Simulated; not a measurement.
# Timings for Cr3N4: PBE and r²SCAN

The system is a crystal of composition Cr3N4. A relaxation of cell and atoms at the r²SCAN level (14 atoms, 3×3×6 k mesh) took 75 s, on 4 threads of an Intel Xeon 6975P-C (Granite Rapids). Every run below took under five minutes.

Starting cell: 14 atoms, space group P6_3/m, edges of 7.637, 7.637 and 2.753 Å, angles of 90°, 90° and 120°, 9.93 Å³ per atom. Relaxations of cell and atoms, run with an electronic-structure code.

| Method | Basis | k mesh | Relaxed volume (Å³/atom) | Gap (eV) | Net moment (μB) | Wall time | Hardware | Notes |
| --- | --- | --- | --- | --- | --- | --- | --- | --- |
| PBE | PAW, 420 eV | 6×6×14 | 9.82 | none | – | 3.7 min | 1 thread, Intel Xeon 6975P-C (Granite Rapids) | no spin polarisation |
| r²SCAN | PAW, 500 eV | 3×3×6 | 9.90 | none | 4.05 | 75 s | 4 threads, Intel Xeon 6975P-C (Granite Rapids) | spin-polarised; also populations |

No cost ratio is given, since the runs differ in hardware and settings.

The r²SCAN run was launched with `dft run input.yaml --threads 4 --pin off --max-ram 10240MiB --backend cpu --events-out ev --progress --plain --runs-dir out`.

Times are wall-clock times, each measured once on a host shared with other jobs, which makes it rough. The program was a development build of December 2026, and later builds may differ in speed. Some runs may not have reached the lowest state. The results hold for the settings shown, and need not be converged.
